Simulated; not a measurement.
# How long does r²SCAN take for RbNbCl6?

The system is a crystal of composition RbNbCl6. A run at the r²SCAN level (16 atoms, 5×5×3 k mesh) needed 42 s, on 1 thread of an AMD EPYC 9R45 (Zen 5). Every run below took under a minute.

Cell: 16 atoms, space group C2/c, edges of 6.811, 6.811 and 12.208 Å, angles of 100.4°, 100.4° and 54.9°, 28.35 Å³ per atom. Single points with forces, stress, populations and field gradients, computed with an electronic-structure code. Settings: a 5×5×3 k mesh; no spin polarisation. Each one ran with 1 thread of an AMD EPYC 9R45 (Zen 5).

| Method | Basis | Gap (eV) | Pressure (GPa) | Largest force (eV/Å) | Wall time |
| --- | --- | --- | --- | --- | --- |
| PBE | PAW, 420 eV | 2.25 | 0.6 | 0.103 | 19 s |
| r²SCAN | PAW, 500 eV | 2.53 | −0.6 | 0.179 | 42 s |

No ratio is drawn from the two times, since the runs differ in settings.

The r²SCAN run was launched with `dft run input.yaml --threads 1 --pin off --max-ram 3072MiB --backend cpu --events-out ev --progress --plain --runs-dir out`.

Times are wall-clock times, each measured once on a host shared with other jobs, which makes it rough. The times of the program are those of a development build of December 2026. Gaps are read on the k mesh, which can miss the band edges. The results hold for the settings shown, and need not be converged.
